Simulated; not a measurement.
# How long does CCSD(T) take for AuSiH2OF?

AuSiH2OF (SMILES O[Si+](F)[AuH-]) has 6 atoms, and is taken here as neutral and with spin multiplicity 1. A run at the CCSD(T)/def2-TZVP level (151 basis functions) took 18 s, on 2 threads of an Intel Xeon 6975P-C (Granite Rapids). Every run below took under a minute.

Neighbour distances include: Au–Si 2.31 Å, Si–F 1.62 Å, Si–O 1.63 Å, Au–H 1.63 Å. Single point, computed with an electronic-structure code. Settings: def2-TZVP (151 functions); core potential. CCSD(T) (7 frozen orbitals) took 18 s on 2 threads of an Intel Xeon 6975P-C (Granite Rapids). Result: energy −600.44184 hartree, correlation energy −1.05983 hartree.

Another geometry was used too. Neighbour distances include: Au–Si 2.30 Å, Si–F 1.63 Å, Si–O 1.60 Å, Au–H 1.49 Å. Single point, run with an electronic-structure code. Settings: def2-SVP (88 functions); no search from other starts; core potential. r²SCAN-D4 took 0.84 s on 2 threads of an Intel Xeon 6975P-C (Granite Rapids). Result: energy −601.31120 hartree.

The CCSD(T)/def2-TZVP run was launched with `dft run input.yaml --threads 2 --pin off --max-ram 4350MiB --events-out events.jsonl --progress --plain --runs-dir runs`.

Times are wall-clock times, each measured once on a host shared with other jobs, which makes it rough. The program was a development build of December 2026, and later builds may differ in speed. Unless noted, its times include a search for a lower state from other starts. The results hold for the settings shown, and need not be converged.
